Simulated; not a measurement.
# GaI3 at 4 levels of theory: results, times and hardware

The system is a crystal of composition GaI3. A run at the HSE06 level (16 atoms, 2×4×2 k mesh) finished in 5.4 min, on one NVIDIA H100 GPU and 2 threads of an AMD EPYC 7R13 (Zen 3).

Cell: 16 atoms, space group P2_1/c, edges of 9.548, 6.002 and 11.788 Å, angles of 90°, 107.7° and 90°, 40.21 Å³ per atom. Single points with forces, stress and bands on a path, run with an electronic-structure code. Settings: no spin polarisation. Each one ran with one NVIDIA H100 GPU and 2 threads of an AMD EPYC 7R13 (Zen 3).
- PBE (plane waves to 420 eV with PAW; 4×4×2 mesh): 32 s; gap 2.13 eV, pressure 1.6 GPa, largest force 0.199 eV/Å
- r²SCAN (plane waves to 500 eV with PAW; 4×4×2 mesh; also fields on a grid): 9.7 s; gap 2.47 eV, pressure 0.7 GPa, largest force 0.025 eV/Å
- HSE06 (plane waves to 420 eV with PAW; 2×4×2 mesh; also fields on a grid): 5.4 min; gap 3.10 eV, pressure 0.8 GPa, largest force 0.116 eV/Å
- PBE0 (plane waves to 420 eV with PAW; 2×4×2 mesh): 5.4 min; gap 3.80 eV, pressure 0.7 GPa, largest force 0.130 eV/Å

No ratio to PBE is drawn for r²SCAN, HSE06 or PBE0, since the runs differ in settings.

Starting cell: 16 atoms, space group P2_1/c, edges of 9.584, 6.084 and 11.839 Å, angles of 90°, 107.8° and 90°, 41.08 Å³ per atom. Relaxations of cell and atoms, run with an electronic-structure code. Settings: no spin polarisation.
- PBE (plane waves to 420 eV with PAW; 4×6×4 mesh): 10 min on 4 threads of an Intel Xeon 6975P-C (Granite Rapids); relaxed volume 53.68 Å³/atom, gap 2.38 eV
- r²SCAN (plane waves to 500 eV with PAW (an earlier set); 4×4×2 mesh): 2.0 min on 6 threads of an Intel Xeon 6975P-C (Granite Rapids); relaxed volume 44.48 Å³/atom, gap 2.65 eV

No cost ratio is given, since the runs differ in hardware and settings.

The r²SCAN (relaxation) run was launched with `dft run input.yaml --threads 6 --pin off --max-ram 14336MiB --backend cpu --events-out ev --progress --plain --runs-dir out`.

Each time is the wall time of a single run on a host shared with other jobs, which makes it rough. Other jobs may have used the GPU too. The times of the program are those of a development build of December 2026. Gaps are read on the k mesh, which can miss the band edges. Results belong to these settings; their convergence is not shown here.
